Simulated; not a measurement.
# Timings for BSiNH8O: HF and B3LYP

BSiNH8O has 12 atoms, and is taken here as neutral and with spin multiplicity 1. A geometry optimisation at the B3LYP/6-31G* level (80 basis functions) needed 1.7 min, on 1 thread of an AMD EPYC 7R43 (Zen 3).

Neighbour distances at the start include: Si–N 1.74 Å, B–O 1.36 Å, B–N 1.48 Å, Si–H 1.48 to 1.49 Å. No bond of normal length joins BSiNH6O and H2, which come within 2.23 Å. Geometry optimisation, run with an electronic-structure code. Settings: 6-31G* (80 functions). B3LYP took 1.7 min on 1 thread of an AMD EPYC 7R43 (Zen 3). Result: energy −449.20809 hartree, dipole 0.67 D.

Neighbour distances at the start include: Si–N 1.73 Å, B–O 1.35 Å, B–N 1.48 Å, Si–H 1.47 to 1.48 Å. No bond of normal length joins BSiNH6O and H2, which come within 2.24 Å. Geometry optimisation, computed with an electronic-structure code. Settings: 6-31G* (80 functions). HF took 35 s on 1 thread of an Arm Neoverse V2. Result: energy −447.63949 hartree, dipole 0.75 D.

The B3LYP run was launched with `dft run input.yaml --threads 1 --pin off --max-ram 2048MiB --backend cpu --events-out ev --progress --plain --runs-dir out`.

Each time is the wall time of a single run on a host shared with other jobs, which makes it rough. The program was a development build of December 2026, and later builds may differ in speed. Unless noted, its times include a search for a lower state from other starts. Results belong to these settings; their convergence is not shown here.
